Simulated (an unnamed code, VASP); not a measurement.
# Timings for Na5BrCl4: PBEsol and r²SCAN

The system is a crystal of composition Na5BrCl4. A relaxation of cell and atoms at the r²SCAN+rVV10 level (10 atoms, 6×6×2 k mesh) took 56 s in the unnamed code, on 4 threads of an Arm Neoverse N1.

Starting cell: 10 atoms, space group P4/mmm, edges of 3.495, 3.495 and 17.462 Å, angles of 90°, 21.33 Å³ per atom. Relaxation of cell and atoms, computed with the unnamed code. Settings: plane waves to 500 eV with PAW; a 6×6×2 k mesh; no spin polarisation. r²SCAN+rVV10 took 56 s on 4 threads of an Arm Neoverse N1. Result: relaxed volume 21.14 Å³/atom, gap 3.83 eV.

Starting cell: 10 atoms, space group P4/mmm, edges of 3.542, 3.542 and 18.160 Å, angles of 90°, 22.78 Å³ per atom. Relaxation of cell and atoms, run with VASP 6.6.1. Settings: plane waves to 500 eV with PAW (Br, Cl, Na_pv); a 6×6×2 k mesh; no spin polarisation; PBEsol. Result: relaxed volume 21.34 Å³/atom, gap 3.00 eV.

The r²SCAN+rVV10 run was launched with `dft run input.yaml --threads 4 --pin off --max-ram 4608MiB --backend cpu --events-out ev --progress --plain --runs-dir out`.

Times are wall-clock times, each measured once on a shared host, where other jobs can slow it. The times of the unnamed code are those of a development build of December 2026. Gaps are read on the k mesh, which can miss the band edges. The results hold for the settings shown, and need not be converged.
